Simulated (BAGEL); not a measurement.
# C2H3ClFSi at 3 levels of theory: results, times and hardware

C2H3ClFSi has 8 atoms, and is taken here with a charge of +1 and with spin multiplicity 1. A run at the B3LYP/6-31G* level (84 basis functions) finished in 13 s in BAGEL, on 1 thread of an Arm Neoverse V1. Every run below took under a minute.

Neighbour distances include: Si–Cl 2.04 Å, Si–F 1.59 Å, Si–C 1.85 Å, C–C 1.30 Å. Single points, computed with BAGEL 1.2.2. Settings: 6-31G* (84 functions); density fitting with qzvpp-jkfit. Each run used 1 thread of an Arm Neoverse V1.

| Method | Energy (hartree) | HOMO–LUMO gap (eV) | Wall time |
| --- | --- | --- | --- |
| HF | −925.01691 | 9.97 | 2.9 s |
| B3LYP | −927.21590 | 2.47 | 13 s |
| PBE0 | −926.71652 | 2.90 | 14 s |

No ratio to HF is drawn for B3LYP or PBE0, because of a very short run.

The B3LYP run was launched with `BAGEL_NUM_THREADS=1 BAGEL input.json > input.out`.

Each time is the wall time of a single run on a shared host, where other jobs can slow it. The results hold for the settings shown, and need not be converged.
